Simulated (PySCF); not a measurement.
What ωB97X and TPSSh cost for YH4O2

YH4O2 has 7 atoms, and is taken here with a charge of +3 and with spin multiplicity 1. A run at the TPSSh level (79 basis functions) needed 4.1 s in PySCF, on 2 threads of an Intel Xeon Platinum 8488C (Sapphire Rapids), building on an earlier run.

Neighbour distances: Y–O 2.18 Å, O–H 0.99 to 1.00 Å. Single points with forces, run with PySCF 2.14.0. Settings: Y def2-SVP with ECP28, O def2-SVP, H def2-SVP (79 functions); density fitting; started from an earlier run. Hardware for each run: 2 threads of an Intel Xeon Platinum 8488C (Sapphire Rapids).

Method  Energy (hartree)  HOMO–LUMO gap (eV)  Wall time
TPSSh   −189.84160        6.48                4.1 s
ωB97X   −189.82230        12.94               3.3 s

No cost ratio is given, because of a start from an earlier run.

The TPSSh run was launched with:
    OMP_NUM_THREADS=2 python run.py

Each time is the wall time of a single run on a host shared with other jobs, which makes it rough. Results belong to these settings; their convergence is not shown here.
